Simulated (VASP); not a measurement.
# NaC8: results and run times by method

The system is a crystal of composition NaC8. A run at the r²SCAN level (9 atoms, 12×12×8 k mesh) took 15 min in VASP, with 1 MPI rank on an Intel Xeon.

Cell: 9 atoms, space group P6/mmm, edges of 4.976, 4.976 and 4.497 Å, angles of 90°, 90° and 120°, 10.71 Å³ per atom. Single points with forces and stress, run with VASP 6.6.1. Settings: a 12×12×8 k mesh; no spin polarisation.
- LDA (plane waves to 600 eV with PAW (C, Na_pv)): 3.7 min with 1 MPI rank on an AMD EPYC (Zen 5); no gap, pressure −5.0 GPa, largest force 0.032 eV/Å
- PBE-D3(BJ) (plane waves to 1130 eV with PAW (C, Na_sv); also fields on a grid): 12 min with 1 MPI rank on an Intel Xeon; no gap, pressure −0.2 GPa, largest force 0.002 eV/Å
- r²SCAN (plane waves to 660 eV with PAW (C, Na_pv)): 15 min with 1 MPI rank on an Intel Xeon; no gap, pressure −1.7 GPa, largest force 0.007 eV/Å

No ratio to PBE-D3(BJ) is drawn for r²SCAN, since the runs differ in settings. The time of r²SCAN includes a first step with PBE, which took 4.7 min.

Each step of the r²SCAN run was launched with `mpirun -np 1 vasp_std > vasp.out`.

Each time is the wall time of a single run on a shared host, where other jobs can slow it. Results belong to these settings; their convergence is not shown here.
